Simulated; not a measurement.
# C2H5AlCaO: results and run times by method

C2H5AlCaO (SMILES C[CH2][Al]1[O][Ca]1) has 10 atoms, and is taken here as neutral and with spin multiplicity 1. A run at the CCSD(T)/def2-SVP level (109 basis functions) took 12 s, on 2 threads of an Arm Neoverse V2. Every run below took under a minute.

Neighbour distances include: Ca–Al 2.84 Å, Ca–O 2.00 Å, Al–O 1.73 Å, Al–C 1.98 Å. Single points, run with an electronic-structure code. Hardware for each run: 2 threads of an Arm Neoverse V2.
- PBE0 (def2-TZVPD, 238 functions; also forces): 11 s; energy −1074.11755 hartree, HOMO–LUMO gap 2.17 eV, dipole 5.47 D
- MP2 (def2-TZVPP, 241 functions; 13 frozen orbitals): 9.6 s; energy −1073.17549 hartree, correlation energy −0.88491 hartree
- CCSD(T) (def2-SVP, 109 functions; 13 frozen orbitals): 12 s; energy −1072.67942 hartree, correlation energy −0.73848 hartree

No ratio to PBE0/def2-TZVPD is drawn for MP2/def2-TZVPP or CCSD(T)/def2-SVP, since the runs differ in settings.

Another geometry was used too. Neighbour distances include: Ca–Al 2.71 Å, Ca–O 1.91 Å, Al–O 1.65 Å, Al–C 2.06 Å. Single point, run with an electronic-structure code. Settings: def2-SVP (109 functions); no search from other starts. r²SCAN-D4 took 2.5 s on 2 threads of an Arm Neoverse V2. Result: energy −1074.07080 hartree.

The CCSD(T)/def2-SVP run was launched with `dft run input.yaml --threads 2 --pin off --max-ram 4350MiB --events-out events.jsonl --progress --plain --runs-dir runs`.

Times are wall-clock times, each measured once on a host shared with other jobs, which makes it rough. The program was a development build of December 2026, and later builds may differ in speed. Unless noted, its times include a search for a lower state from other starts. Results belong to these settings; their convergence is not shown here.
